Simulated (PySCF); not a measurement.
# C4H6N: results and run times by method

C4H6N (SMILES C[C](C)C#N) has 11 atoms, and is taken here as neutral and with spin multiplicity 2. A run at the ωB97X-D3(BJ)/ma-def2-TZVP level (211 basis functions) needed 20 s in PySCF, on 1 thread of an Arm Neoverse V2.

Neighbour distances: C–N 1.17 Å, C–C 1.39 to 1.49 Å, C–H 1.10 Å. Single points, run with PySCF 2.14.0 (with in-house routines). Settings: unrestricted; density fitting. Hardware for each run: 1 thread of an Arm Neoverse V2.
- TPSS-D3(BJ) (6-31+G*, 102 functions): 13 s; energy −210.78667 hartree, dipole 4.34 D
- ωB97X-D3(BJ) (ma-def2-TZVP, 211 functions; also fields on a grid): 20 s; energy −210.90565 hartree, dipole 4.39 D

No cost ratio is given, since the runs differ in settings.

Times are wall-clock times, each measured once on a shared host, where other jobs can slow it. Results belong to these settings; their convergence is not shown here.
